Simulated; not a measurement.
# How long does CCSD(T) take for C2H5NSi?

C2H5NSi has 9 atoms, and is taken here as neutral and with spin multiplicity 1. A run at the CCSD(T)/def2-TZVPP level (205 basis functions) needed 1.9 min, on 2 threads of an Intel Xeon at 2.5 GHz. Every run below took under five minutes.

Neighbour distances include: Si–N 1.96 Å, Si–C 1.91 Å, C–N 1.26 to 1.43 Å, Si–H 1.54 Å. Single points, computed with an electronic-structure code. Settings: def2-TZVPP (205 functions). Each run used 2 threads of an Intel Xeon at 2.5 GHz.
- PBE-D4: 6.5 s; energy −423.12379 hartree
- r²SCAN-D4: 8.1 s; energy −423.32752 hartree
- B3LYP-D4: 7.0 s; energy −423.47342 hartree
- PBE0-D4: 7.0 s; energy −423.15774 hartree, HOMO–LUMO gap 4.62 eV
- ωB97M-V: 21 s; energy −423.35819 hartree
- CCSD(T) (8 frozen orbitals): 1.9 min; energy −422.70757 hartree, correlation energy −0.70912 hartree

With matching settings and hardware, r²SCAN-D4 took about 1.2 times as long as PBE-D4, ωB97M-V about 3.1 times and CCSD(T) about 17 times.

The CCSD(T) run was launched with `dft run in.yaml --threads 2 --pin off --events-out ev --progress --plain --max-ram 4352MiB`.

Times are wall-clock times, each measured once on a host shared with other jobs, which makes it rough. The program was a development build of December 2026, and later builds may differ in speed. Unless noted, its times include a search for a lower state from other starts. Results belong to these settings; their convergence is not shown here.
